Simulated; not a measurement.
# How long does CCSD(T) take for C2H11BGeSi?

C2H11BGeSi (SMILES BC[SiH2][CH2][GeH3]) has 16 atoms, and is taken here as neutral and with spin multiplicity 1. A run at the CCSD(T)/def2-SVP level (147 basis functions) took 84 s, on 2 threads of an Intel Xeon at 2.5 GHz (Skylake/Cascade Lake). Every run below took under five minutes.

Neighbour distances include: Ge–C 1.96 Å, Si–C 1.88 to 1.91 Å, B–C 1.54 Å, Ge–H 1.54 Å. Single points, run with an electronic-structure code. Each one ran with 2 threads of an Intel Xeon at 2.5 GHz (Skylake/Cascade Lake).

| Method | Basis | Energy (hartree) | Correlation energy (hartree) | Wall time | Notes |
| --- | --- | --- | --- | --- | --- |
| MP2 | def2-TZVPP (337 functions) | −2472.01652 | −0.85097 | 44 s | 17 frozen orbitals |
| CCSD(T) | def2-SVP (147 functions) | −2471.48957 | −0.80570 | 84 s | 17 frozen orbitals |

No ratio is drawn from the two times, since the runs differ in settings.

Another geometry was used too. Neighbour distances include: Ge–C 1.96 Å, Si–C 1.90 to 1.92 Å, B–C 1.54 Å, Ge–H 1.49 to 1.50 Å. Single point, run with an electronic-structure code. Settings: def2-SVP (147 functions); no search from other starts. r²SCAN-D4 took 5.7 s on 2 threads of an Intel Xeon at 2.5 GHz (Skylake/Cascade Lake). Result: energy −2473.62127 hartree, HOMO–LUMO gap 5.61 eV.

The CCSD(T)/def2-SVP run was launched with `dft run input.yaml --threads 2 --pin off --max-ram 5220MiB --events-out events.jsonl --progress --plain --runs-dir runs`.

Times are wall-clock times, each measured once on a shared host, where other jobs can slow it. The program was a development build of December 2026, and later builds may differ in speed. Unless noted, its times include a search for a lower state from other starts. The results hold for the settings shown, and need not be converged.
